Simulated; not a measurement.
# GaNH7OF at 2 levels of theory: results, times and hardware

GaNH7OF has 11 atoms, and is taken here as neutral and with spin multiplicity 1. A geometry optimisation at the PBE0-D4/def2-SVP level (109 basis functions) took 2.2 min, on 2 threads of an AMD EPYC (Zen 3).

Neighbour distances at the start: Ga–F 1.79 Å, Ga–H 1.56 Å, O–H 0.97 Å, N–H 1.02 Å. No bond of normal length joins GaH2F, NH3 and H2O, which come within 2.17 Å. Geometry optimisation, run with an electronic-structure code. Settings: def2-SVP (109 functions). PBE0-D4 took 2.2 min on 2 threads of an AMD EPYC (Zen 3). Result: energy −2158.04445 hartree, dipole 4.14 D.

Neighbour distances at the start: Ga–F 1.78 Å, Ga–H 1.56 Å, O–H 0.94 to 0.96 Å, N–H 1.01 Å. No bond of normal length joins GaH2F, H2O and NH3, which come within 2.18 Å. Geometry optimisation, run with an electronic-structure code. Settings: def2-SVP (109 functions). HF took 17 s on 2 threads of an Arm Neoverse V1. Result: energy −2155.71690 hartree, dipole 4.77 D.

The PBE0-D4 run was launched with `dft run input.yaml --threads 2 --pin off --max-ram 3072MiB --backend cpu --events-out ev --progress --plain --runs-dir out`.

Times are wall-clock times, each measured once on a host shared with other jobs, which makes it rough. The times of the program are those of a development build of December 2026. Unless noted, its times include a search for a lower state from other starts. Results belong to these settings; their convergence is not shown here.
